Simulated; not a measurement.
# C6H14O2: results and run times by method

C6H14O2 (SMILES OCCCCCCO) has 22 atoms, and is taken here as neutral and with spin multiplicity 3, which need not be its ground state. A run at the B3LYP-D4/def2-TZVP level (332 basis functions) needed 2.4 min, on 4 threads of an Intel Xeon at 2.5 GHz (Skylake/Cascade Lake). Every run below took under five minutes.

Neighbour distances: C–O 1.43 Å, C–C 1.52 to 1.53 Å, O–H 0.96 Å, C–H 1.09 to 1.10 Å. Single point with forces, computed with an electronic-structure code. Settings: def2-TZVP (332 functions); unrestricted. B3LYP-D4 took 2.4 min on 4 threads of an Intel Xeon at 2.5 GHz (Skylake/Cascade Lake). Result: energy −387.44191 hartree, dipole 4.94 D.

Another geometry was used too. Neighbour distances: C–O 1.41 Å, C–C 1.52 Å, O–H 0.96 Å, C–H 1.09 to 1.10 Å. Single point, run with an electronic-structure code. Settings: def2-mTZVP (204 functions); unrestricted. revPBE took 60 s on 2 threads of an AMD EPYC 7R13 (Zen 3). Result: energy −387.25654 hartree.

The B3LYP-D4/def2-TZVP run was launched with `dft run input.yaml --threads 4 --pin off --max-ram 11264MiB --backend cpu --events-out ev --progress --plain --runs-dir out`.

Each time is the wall time of a single run on a host shared with other jobs, which makes it rough. The program was a development build of December 2026, and later builds may differ in speed. Unless noted, its times include a search for a lower state from other starts. Results belong to these settings; their convergence is not shown here.
